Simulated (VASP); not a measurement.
# RaSi: results and run times by method

The system is a crystal of composition RaSi. A run at the r²SCAN level (2 atoms, 8×8×8 k mesh) finished in 2.2 min in VASP, with 1 MPI rank on an Intel Xeon. Every run below took under five minutes.

Cell: 2 atoms, space group Fm-3m, edges of 4.926 Å, angles of 60°, 42.26 Å³ per atom. Single points, computed with VASP 6.6.1. Settings: no spin polarisation. Each one ran with 1 MPI rank on an Intel Xeon.

| Method | Basis | k mesh | Gap (eV) | Pressure (GPa) | Wall time |
| --- | --- | --- | --- | --- | --- |
| PBE | PAW (Ra_sv, Si), 500 eV | 6×6×6 | none | −0.1 | 12 s |
| r²SCAN | PAW (Ra_sv, Si), 550 eV | 8×8×8 | none | 0.5 | 2.2 min |

No cost ratio is given, since the runs differ in settings. The time of r²SCAN includes a first step with PBE, which took 31 s.

Each step of the r²SCAN run was launched with `mpirun -np 1 vasp_std > vasp.out`.

Each time is the wall time of a single run on a shared host, where other jobs can slow it. The results hold for the settings shown, and need not be converged.
